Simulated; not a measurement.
What PBE and PBE0 cost for Pb3Te2

Pb3Te2 has 5 atoms, and is taken here as neutral and with spin multiplicity 3, which need not be its ground state. A run at the PBE0-D4/def2-TZVP level (250 basis functions) needed 27 s, on 4 threads of an Arm Neoverse V2.

Neighbour distances: Pb–Pb 3.46 to 3.47 Å, Pb–Te 2.96 to 3.05 Å. Single points, computed with an electronic-structure code. Settings: def2-TZVP (250 functions); unrestricted; no search from other starts; core potential. Each run used 4 threads of an Arm Neoverse V2.

Method     Energy (hartree)  Wall time  Notes
PBE-D4     −1115.00264       8.0 s      started from an earlier run
r²SCAN-D4  −1115.38321       20 s       started from an earlier run
PBE0-D4    −1114.93364       27 s

No ratio to PBE-D4 is drawn for r²SCAN-D4 or PBE0-D4, because of different settings or a start from an earlier run.

The PBE0-D4 run was launched with:
    dft run in.yaml --threads 4 --pin off --events-out ev --progress --plain --max-ram 4787MiB

Times are wall-clock times, each measured once on a shared host, where other jobs can slow it. The times of the program are those of a development build of December 2026. The results hold for the settings shown, and need not be converged.
